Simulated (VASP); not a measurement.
# Timings for Pb3Te: PBE and r²SCAN

The system is a crystal of composition Pb3Te. A run at the r²SCAN-D3(BJ) level (8 atoms, 6×6×6 k mesh) needed 21 min in VASP, with 1 MPI rank on an Intel Xeon.

Cell: 8 atoms, space group P6_3/mmc, edges of 7.432, 7.432 and 5.734 Å, angles of 90°, 90° and 120°, 34.29 Å³ per atom. Single points with forces, stress and fields on a grid, computed with VASP 6.6.1. Settings: a 6×6×6 k mesh; no spin polarisation. Each run used 1 MPI rank on an Intel Xeon.

| Method | Basis | Gap (eV) | Pressure (GPa) | Largest force (eV/Å) | Wall time |
| --- | --- | --- | --- | --- | --- |
| PBE-D3(BJ) | PAW (Pb_d, Te), 500 eV | none | −1.6 | 0.433 | 5.0 min |
| r²SCAN-D3(BJ) | PAW (Pb_d, Te), 550 eV | none | −2.4 | 0.262 | 21 min |

No cost ratio is given, since the runs differ in settings. The time of r²SCAN-D3(BJ) includes a first step with PBE, which took 5.9 min.

Each step of the r²SCAN-D3(BJ) run was launched with `mpirun -np 1 vasp_std > vasp.out`.

Each time is the wall time of a single run on a shared host, where other jobs can slow it. The results hold for the settings shown, and need not be converged.
